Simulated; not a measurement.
# Si2NH at 3 levels of theory: results, times and hardware

Si2NH (SMILES [N-]1[Si]=[SiH]1) has 4 atoms, and is taken here with a charge of −1 and with spin multiplicity 2. A run at the CCSD(T)/def2-SVPD level (76 basis functions) took 9.0 s, on 1 thread of an Intel Xeon 6975P-C (Granite Rapids). Every run below took under a minute.

Neighbour distances: Si–Si 2.53 Å, Si–N 1.65 to 1.80 Å, Si–H 1.57 Å. Single points, computed with an electronic-structure code. Settings: unrestricted. Hardware for each run: 1 thread of an Intel Xeon 6975P-C (Granite Rapids).
- PBE0 (def2-TZVPD, 132 functions; also forces): 7.2 s; energy −634.04202 hartree
- MP2 (def2-TZVPPD, 150 functions; 11 frozen orbitals): 14 s; energy −633.29796 hartree, correlation energy −0.41815 hartree
- CCSD(T) (def2-SVPD, 76 functions; 11 frozen orbitals): 9.0 s; energy −633.01735 hartree, correlation energy −0.40746 hartree

No ratio to PBE0/def2-TZVPD is drawn for MP2/def2-TZVPPD or CCSD(T)/def2-SVPD, since the runs differ in settings. The highest filled level lies above zero in at least one run, where the extra charge is then held only by the finite basis. ⟨S²⟩ of the unrestricted determinant reaches 0.93, against 0.75 for a pure spin state.

The CCSD(T)/def2-SVPD run was launched with `dft run input.yaml --threads 1 --pin off --max-ram 2610MiB --events-out events.jsonl --progress --plain --runs-dir runs`.

Times are wall-clock times, each measured once on a host shared with other jobs, which makes it rough. The program was a development build of December 2026, and later builds may differ in speed. Unless noted, its times include a search for a lower state from other starts. The results hold for the settings shown, and need not be converged.
